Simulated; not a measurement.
# BGeH5S at 2 levels of theory: results, times and hardware

BGeH5S has 8 atoms, and is taken here as neutral and with spin multiplicity 1. A run at the r²SCAN-D4/def2-SVP level (89 basis functions) needed 0.78 s, on 2 threads of an Intel Xeon 6975P-C (Granite Rapids).

Neighbour distances include: Ge–S 2.36 Å, B–S 1.97 Å, Ge–H 1.63 Å, S–H 1.33 Å. Single points, computed with an electronic-structure code. Hardware for each run: 2 threads of an Intel Xeon 6975P-C (Granite Rapids).

| Method | Basis | Energy (hartree) | HOMO–LUMO gap (eV) | Wall time | Notes |
| --- | --- | --- | --- | --- | --- |
| r²SCAN-D4 | def2-SVP (89 functions) | −2502.58313 | 4.17 | 0.78 s | no search from other starts |
| HF | STO-3G (37 functions) | −2472.17652 | – | 0.16 s |  |

No ratio is drawn from the two times, since the runs differ in settings.

The r²SCAN-D4/def2-SVP run was launched with `dft run input.yaml --threads 2 --pin off --max-ram 4350MiB --events-out events.jsonl --progress --plain --runs-dir runs`.

Times are wall-clock times, each measured once on a shared host, where other jobs can slow it. The times of the program are those of a development build of December 2026. Unless noted, its times include a search for a lower state from other starts. The results hold for the settings shown, and need not be converged.
